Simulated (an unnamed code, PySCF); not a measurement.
# Timings for InSiH4OCl3: PBE, CCSD(T) and more

InSiH4OCl3 (SMILES [SiH3][OH+][In-]([Cl])([Cl])[Cl]) has 10 atoms, and is taken here as neutral and with spin multiplicity 1. A run at the CCSD(T)/def2-SVP level (132 basis functions) needed 17 s in the unnamed code, on 4 threads of an Arm Neoverse V2.

Neighbour distances include: In–Cl 2.31 to 2.33 Å, In–O 2.28 Å, Si–O 1.70 Å, Si–H 1.47 to 1.48 Å. Single points, run with the unnamed code. Settings: core potential. Hardware for each run: 4 threads of an Arm Neoverse V2.

| Method | Basis | Energy (hartree) | Correlation energy (hartree) | HOMO–LUMO gap (eV) | Dipole (D) | Wall time | Notes |
| --- | --- | --- | --- | --- | --- | --- | --- |
| BLYP-D4 | def2-TZVPP (305 functions) | −1938.09941 | – | 4.43 | – | 3.9 s |  |
| revPBE-D4 | def2-TZVPP (305 functions) | −1937.87990 | – | 4.61 | – | 4.0 s |  |
| B97M-V | def2-TZVPP (305 functions) | −1937.70964 | – | 5.20 | – | 15 s |  |
| r²SCAN-D4 | def2-TZVPP (305 functions) | −1938.08065 | – | 5.15 | 4.62 | 9.5 s | also forces |
| HSE06-D4 | def2-TZVPP (305 functions) | −1937.47262 | – | 6.10 | – | 9.0 s |  |
| PBE0-D4 | def2-TZVPP (305 functions) | −1937.50771 | – | 6.87 | – | 8.5 s |  |
| ωB97X-V | def2-TZVPP (305 functions) | −1937.86616 | – | 11.41 | – | 18 s |  |
| B2PLYP | def2-TZVPP (305 functions) | −1937.38718 | – | – | – | 12 s | 25 frozen orbitals |
| MP2 | def2-TZVPP (305 functions) | −1935.36895 | −1.21229 | – | – | 8.5 s | 25 frozen orbitals |
| RPA@PBE | def2-TZVPP (305 functions) | −1936.00291 | −1.93732 | – | – | 12 s | 25 frozen orbitals |
| CCSD(T) | def2-SVP (132 functions) | −1934.32551 | −0.84953 | – | – | 17 s | 25 frozen orbitals |

With matching settings and hardware, B2PLYP/def2-TZVPP took about 3.1 times as long as BLYP-D4/def2-TZVPP, MP2/def2-TZVPP about 2.2 times and RPA@PBE/def2-TZVPP about 2.9 times. No ratio to BLYP-D4/def2-TZVPP is drawn for r²SCAN-D4/def2-TZVPP or CCSD(T)/def2-SVP, since the runs differ in settings.

Neighbour distances include: In–Cl 2.31 to 2.33 Å, In–O 2.28 Å, Si–O 1.70 Å, Si–H 1.47 to 1.48 Å. Single points, run with PySCF 2.14.0. Settings: density fitting; core potential. Each one ran with 2 threads of an Intel Xeon 6975P-C (Granite Rapids).

| Method | Basis | Energy (hartree) | Correlation energy (hartree) | HOMO–LUMO gap (eV) | Dipole (D) | Notes |
| --- | --- | --- | --- | --- | --- | --- |
| PBE-D4 | def2-TZVPP (305 functions) | −1937.36251 | – | 4.54 | 4.48 |  |
| r²SCAN-D4 | def2-TZVPP (305 functions) | −1938.08095 | – | 5.15 | 4.59 |  |
| B3LYP-D4 | def2-TZVPP (305 functions) | −1938.30992 | – | 6.28 | 4.61 |  |
| B2PLYP | def2-TZVPP (305 functions) | −1937.38708 | – | – | – | 25 frozen orbitals |
| MP2 | def2-TZVPP (305 functions) | −1935.36864 | −1.21235 | – | – | 25 frozen orbitals |
| CCSD(T) | def2-SVP (132 functions) | −1934.32655 | −0.85083 | – | – | 25 frozen orbitals |

The CCSD(T)/def2-SVP (unnamed code) run was launched with `dft run in.yaml --threads 4 --pin off --events-out ev --progress --plain --max-ram 11315MiB`.

Each time is the wall time of a single run on a host shared with other jobs, which makes it rough. The unnamed code was a development build of December 2026, and later builds may differ in speed. Unless noted, its times include a search for a lower state from other starts. Results belong to these settings; their convergence is not shown here.
